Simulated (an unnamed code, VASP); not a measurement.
# How long does HSE06 take for Na5Li11F16?

The system is a periodic cell of composition Na5Li11F16. A run at the HSE06 level (64 atoms, 1×1×1 k mesh) needed 10 min in VASP, with 4 MPI ranks on an AMD EPYC 7R43 (Zen 3).

Cell: 64 atoms, space group P1, edges of 8.497 Å, angles of 90°, 9.58 Å³ per atom. Single points with forces, stress and fields on a grid, run with VASP 6.6.1. Settings: no spin polarisation.

| Method | Basis | k mesh | Gap (eV) | Pressure (GPa) | Largest force (eV/Å) | Wall time | Hardware | Notes |
| --- | --- | --- | --- | --- | --- | --- | --- | --- |
| PBEsol | PAW (F, Li_sv, Na_pv), 880 eV | 1×1×1 shifted | 7.90 | 0.1 | 0.029 | 12 min | 1 MPI rank, AMD EPYC (Zen 5) | symmetry off |
| HSE06 | PAW (F, Li_sv, Na_pv), 520 eV | 1×1×1 | 9.80 | – | 0.095 | 10 min | 4 MPI ranks, AMD EPYC 7R43 (Zen 3) | PRECFOCK = Fast |

No cost ratio is given, since the runs differ in hardware and settings. The time of HSE06 includes a first step with PBE, which took 1.8 min. A busy host probably lengthened the run of HSE06.

The cell is the same as above. Single point with forces, populations and analysis of states, run with the unnamed code. Settings: plane waves to 420 eV with PAW; a 1×1×1 k mesh; no spin polarisation. HSE06 result: gap 9.82 eV, largest force 0.042 eV/Å.

Each step of the HSE06 (VASP) run was launched with `mpirun -np 4 vasp_gam > vasp.out`.

Times are wall-clock times, each measured once on a shared host, where other jobs can slow it. The unnamed code was a development build of December 2026. Gaps are read on the k mesh, which can miss the band edges. The 1×1×1 mesh is coarse, and a denser one would cost more. The results hold for the settings shown, and need not be converged.
